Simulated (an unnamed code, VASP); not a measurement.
# How long does r²SCAN take for Cs2W3Sn?

The system is a crystal of composition Cs2W3Sn. A run at the r²SCAN level (6 atoms, 8×8×4 k mesh) needed 67 s in the unnamed code, on 1 thread of an Arm Neoverse V2.

Starting cell: 6 atoms, space group P-4m2, edges of 4.190, 4.190 and 12.056 Å, angles of 90°, 35.28 Å³ per atom. Relaxation of cell and atoms, computed with VASP 6.6.1. Settings: plane waves to 500 eV with PAW (Cs_sv, Sn_d, W_sv); an 8×8×4 k mesh; no spin polarisation; PBE. Result: relaxed volume 35.91 Å³/atom, no gap.

Another cell: 6 atoms, space group P-4m2, edges of 4.217, 4.217 and 12.194 Å, angles of 90°, 36.14 Å³ per atom. Single point with forces and stress, run with the unnamed code. Settings: plane waves to 500 eV with PAW; an 8×8×4 k mesh; no spin polarisation. r²SCAN took 67 s on 1 thread of an Arm Neoverse V2. Result: no gap, pressure −1.2 GPa, largest force 0.443 eV/Å.

The r²SCAN run was launched with `dft run input.yaml --threads 1 --pin off --max-ram 2560MiB --backend cpu --events-out ev --progress --plain --runs-dir out`.

Times are wall-clock times, each measured once on a shared host, where other jobs can slow it. The times of the unnamed code are those of a development build of December 2026. The results hold for the settings shown, and need not be converged.
